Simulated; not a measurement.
# How long does PBE0 take for CH3AgSi?

CH3AgSi (SMILES C=[SiH][Ag]) has 6 atoms, and is taken here as neutral and with spin multiplicity 3, which need not be its ground state. A run at the PBE0/def2-TZVPD level (147 basis functions) finished in 9.0 s, on 2 threads of an Intel Xeon at 2.7 GHz. Every run below took under ten seconds.

Neighbour distances: Ag–Si 2.37 Å, Si–C 1.71 Å, Si–H 1.49 Å, C–H 1.08 Å. Single point, computed with an electronic-structure code. Settings: def2-TZVPD (147 functions); unrestricted; core potential. PBE0 took 9.0 s on 2 threads of an Intel Xeon at 2.7 GHz. Result: energy −476.10922 hartree.

Another geometry was used too. Neighbour distances: Ag–Si 2.44 Å, Si–C 1.77 Å, Si–H 1.50 Å, C–H 1.08 Å. Single point, computed with an electronic-structure code. Settings: def2-SVP (78 functions); unrestricted; no search from other starts; core potential. r²SCAN-D4 took 3.9 s on 2 threads of an Intel Xeon at 2.7 GHz. Result: energy −476.11309 hartree.

The PBE0/def2-TZVPD run was launched with `dft run input.yaml --threads 2 --pin off --max-ram 4350MiB --events-out events.jsonl --progress --plain --runs-dir runs`.

Times are wall-clock times, each measured once on a shared host, where other jobs can slow it. The program was a development build of December 2026, and later builds may differ in speed. Unless noted, its times include a search for a lower state from other starts. Results belong to these settings; their convergence is not shown here.
